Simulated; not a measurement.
# How long does r²SCAN take for CH3AlF?

CH3AlF has 6 atoms, and is taken here with a charge of +1 and with spin multiplicity 1. A run at the r²SCAN-D4/def2-SVP level (61 basis functions) finished in 2.7 s, on 1 thread of an AMD EPYC (Zen 3). Every run below took under ten seconds.

Neighbour distances: Al–C 1.95 Å, C–F 1.32 Å, Al–H 1.87 Å, C–H 1.12 Å. No bond of normal length joins CH2AlF and H, which come within 0.94 Å. Single points, computed with an electronic-structure code. Each one ran with 1 thread of an AMD EPYC (Zen 3).
- r²SCAN-D4 (def2-SVP, 61 functions; no search from other starts): 2.7 s; energy −381.42952 hartree
- HF (STO-3G, 22 functions): 0.57 s; energy −375.82659 hartree

No ratio is drawn from the two times, since the runs differ in settings.

The r²SCAN-D4/def2-SVP run was launched with `dft run input.yaml --threads 1 --pin off --max-ram 2610MiB --events-out events.jsonl --progress --plain --runs-dir runs`.

Times are wall-clock times, each measured once on a host shared with other jobs, which makes it rough. The program was a development build of December 2026, and later builds may differ in speed. Unless noted, its times include a search for a lower state from other starts. Results belong to these settings; their convergence is not shown here.
